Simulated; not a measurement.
# What HF and r²SCAN cost for C4H6BFO2

C4H6BFO2 (SMILES OB(O)C(F)=C1CC1) has 14 atoms, and is taken here as neutral and with spin multiplicity 1. A run at the r²SCAN-D4/def2-SVP level (142 basis functions) took 1.9 s, on 4 threads of an Arm Neoverse V1.

Neighbour distances include: C–F 1.37 Å, B–O 1.34 to 1.36 Å, C–C 1.32 to 1.51 Å, B–C 1.58 Å. Single points, run with an electronic-structure code. Each one ran with 4 threads of an Arm Neoverse V1.

| Method | Basis | Energy (hartree) | Wall time | Notes |
| --- | --- | --- | --- | --- |
| r²SCAN-D4 | def2-SVP (142 functions) | −430.67814 | 1.9 s | no search from other starts |
| HF | STO-3G (46 functions) | −423.23362 | 0.18 s |  |

No cost ratio is given, since the runs differ in settings.

The r²SCAN-D4/def2-SVP run was launched with `dft run input.yaml --threads 4 --pin off --max-ram 7830MiB --events-out events.jsonl --progress --plain --runs-dir runs`.

Times are wall-clock times, each measured once on a shared host, where other jobs can slow it. The program was a development build of December 2026, and later builds may differ in speed. Unless noted, its times include a search for a lower state from other starts. The results hold for the settings shown, and need not be converged.
